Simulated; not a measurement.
# Li2BeSiS4 at 2 levels of theory: results, times and hardware

The system is a crystal of composition Li2BeSiS4. A relaxation of cell and atoms at the r²SCAN+rVV10 level (8 atoms, 6×6×6 k mesh) finished in 40 s, on 4 threads of an Arm Neoverse V1.

Starting cell: 8 atoms, space group I-4, edges of 6.068 Å, angles of 126.4°, 126.4° and 79.3°, 17.50 Å³ per atom. Relaxation of cell and atoms, run with an electronic-structure code. Settings: plane waves to 500 eV with PAW; a 6×6×6 k mesh; no spin polarisation. r²SCAN+rVV10 took 40 s on 4 threads of an Arm Neoverse V1. Result: relaxed volume 17.60 Å³/atom, gap 3.56 eV.

Starting cell: 8 atoms, space group P1, edges of 5.999, 6.063 and 6.058 Å, angles of 126.1°, 126.1° and 78.8°, 17.48 Å³ per atom. Relaxation of cell and atoms, run with an electronic-structure code. Settings: plane waves to 420 eV with PAW; a 4×4×4 k mesh; no spin polarisation. PBEsol took 19 s on 4 threads of an Arm Neoverse V2. Result: relaxed volume 17.50 Å³/atom, gap 3.01 eV.

The r²SCAN+rVV10 run was launched with `dft run input.yaml --threads 4 --pin off --max-ram 4608MiB --backend cpu --events-out ev --progress --plain --runs-dir out`.

Each time is the wall time of a single run on a host shared with other jobs, which makes it rough. The program was a development build of December 2026, and later builds may differ in speed. Gaps are read on the k mesh, which can miss the band edges. The results hold for the settings shown, and need not be converged.
